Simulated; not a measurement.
# AlBNH7O at 2 levels of theory: results, times and hardware

AlBNH7O has 11 atoms, and is taken here as neutral and with spin multiplicity 1. A geometry optimisation at the r²SCAN-D4/def2-SVP level (95 basis functions) needed 78 s, on 2 threads of an Arm Neoverse V1. Every run below took under five minutes.

Neighbour distances at the start include: Al–O 1.71 Å, B–N 1.47 Å, Al–H 1.59 Å, O–H 0.98 Å. No bond of normal length joins BNH4 and AlH3O, which come within 2.26 Å. Geometry optimisation, computed with an electronic-structure code. Settings: def2-SVP (95 functions). r²SCAN-D4 took 78 s on 2 threads of an Arm Neoverse V1. Result: energy −401.23048 hartree, dipole 2.11 D.

Neighbour distances at the start include: Al–O 1.76 Å, B–N 1.47 Å, Al–H 1.59 to 1.61 Å, O–H 0.99 Å. No bond of normal length joins BNH4 and AlH3O, which come within 2.08 Å. Geometry optimisation, computed with an electronic-structure code. Settings: def2-SVP (95 functions). revPBE-D4 took 44 s on 2 threads of an Arm Neoverse V1. Result: energy −401.25639 hartree, dipole 2.04 D.

The r²SCAN-D4 run was launched with `dft run input.yaml --threads 2 --pin off --max-ram 3072MiB --backend cpu --events-out ev --progress --plain --runs-dir out`.

Times are wall-clock times, each measured once on a shared host, where other jobs can slow it. The program was a development build of December 2026, and later builds may differ in speed. Unless noted, its times include a search for a lower state from other starts. Results belong to these settings; their convergence is not shown here.
